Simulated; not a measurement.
# Timings for C2H6OSi2: B97 and RPA@HF

C2H6OSi2 (SMILES O[SiH2]C#C[SiH3]) has 11 atoms, and is taken here as neutral and with spin multiplicity 3, which need not be its ground state. A run at the RPA@HF/aug-cc-pVTZ level (376 basis functions) finished in 2.9 min, on 4 threads of an Arm Neoverse V1. Every run below took under five minutes.

Neighbour distances include: Si–O 1.64 Å, Si–C 1.83 Å, C–C 1.21 Å, Si–H 1.48 Å. Single point, run with an electronic-structure code. Settings: 6-31++G** (134 functions); unrestricted; density fitting. B97 took 37 s on 4 threads of an Arm Neoverse V1. Result: energy −733.68786 hartree.

Another geometry was used too. Neighbour distances include: Si–O 1.83 Å, Si–C 1.77 to 1.88 Å, C–C 1.23 Å, Si–H 1.35 to 1.60 Å. The geometry need not be a minimum. Single point, computed with an electronic-structure code. Settings: aug-cc-pVTZ (376 functions); unrestricted. RPA@HF (13 frozen orbitals) took 2.9 min on 4 threads of an Arm Neoverse V1. Result: energy −732.81306 hartree, correlation energy −0.94582 hartree.

The RPA@HF/aug-cc-pVTZ run was launched with `dft run in.yaml --threads 4 --pin off --events-out ev --progress --plain --max-ram 10444MiB`.

Each time is the wall time of a single run on a host shared with other jobs, which makes it rough. The program was a development build of December 2026, and later builds may differ in speed. Unless noted, its times include a search for a lower state from other starts. Results belong to these settings; their convergence is not shown here.
